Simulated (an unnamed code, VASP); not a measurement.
# What r²SCAN cost for RuTe2

The system is a crystal of composition RuTe2. A relaxation of cell and atoms at the r²SCAN+rVV10 level (6 atoms, 6×6×6 k mesh) needed 3.6 min in the unnamed code, on 2 threads of an Arm Neoverse V2.

Starting cell: 6 atoms, space group R-3m, edges of 9.776 Å, angles of 24.5°, 23.50 Å³ per atom. Relaxation of cell and atoms, computed with the unnamed code. Settings: plane waves to 500 eV with PAW; a 6×6×6 k mesh; no spin polarisation. r²SCAN+rVV10 took 3.6 min on 2 threads of an Arm Neoverse V2. Result: relaxed volume 24.28 Å³/atom, no gap.

Another cell: 3 atoms, space group R-3m, edges of 6.633 Å, angles of 36°, 30.06 Å³ per atom. Single point with forces and stress, run with VASP 6.6.1. Settings: plane waves to 500 eV with PAW (Ru_pv, Te); a 6×6×6 k mesh; no spin polarisation; LDA+U (U = 1 eV on Ru). Result: no gap, pressure −13.8 GPa, largest force 1.577 eV/Å.

The forces show that the atoms are well away from equilibrium.

The r²SCAN+rVV10 run was launched with `dft run input.yaml --threads 2 --pin off --max-ram 2211MiB --backend cpu --events-out ev --progress --plain --runs-dir out`.

Times are wall-clock times, each measured once on a host shared with other jobs, which makes it rough. The unnamed code was a development build of December 2026, and later builds may differ in speed. The results hold for the settings shown, and need not be converged.
